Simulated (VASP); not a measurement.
# The cost of calculations on Re3Sb2

The system is a crystal of composition Re3Sb2. A run at the r²SCAN level (5 atoms, 9×9×5 k mesh) finished in 25 min in VASP, with 1 MPI rank on an AMD EPYC (Zen 5).

Cell: 5 atoms, space group P-3m1, edges of 4.487, 4.487 and 7.094 Å, angles of 90°, 90° and 120°, 24.74 Å³ per atom. Single point with forces and stress, run with VASP 6.6.1. Settings: plane waves to 520 eV with PAW (Re, Sb); a 9×9×5 k mesh; no spin polarisation. r²SCAN took 25 min with 1 MPI rank on an AMD EPYC (Zen 5). Result: no gap, pressure −24.1 GPa, largest force 0.842 eV/Å.

The forces show that the atoms are well away from equilibrium. The time of r²SCAN includes a first step with PBE, which took 5.6 min.

Another cell: 5 atoms, space group P-3m1, edges of 4.529, 4.529 and 7.159 Å, angles of 90°, 90° and 60°, 25.43 Å³ per atom. Single point with forces and stress, run with VASP 6.6.1. Settings: plane waves to 600 eV with PAW (Re, Sb); a 9×9×5 k mesh; no spin polarisation. LDA took 7.1 min with 1 MPI rank on an Intel Xeon. Result: no gap, pressure −27.6 GPa, largest force 0.724 eV/Å.

The forces show that the atoms are well away from equilibrium.

Each step of the r²SCAN run was launched with `mpirun -np 1 vasp_std > vasp.out`.

Times are wall-clock times, each measured once on a host shared with other jobs, which makes it rough. The results hold for the settings shown, and need not be converged.
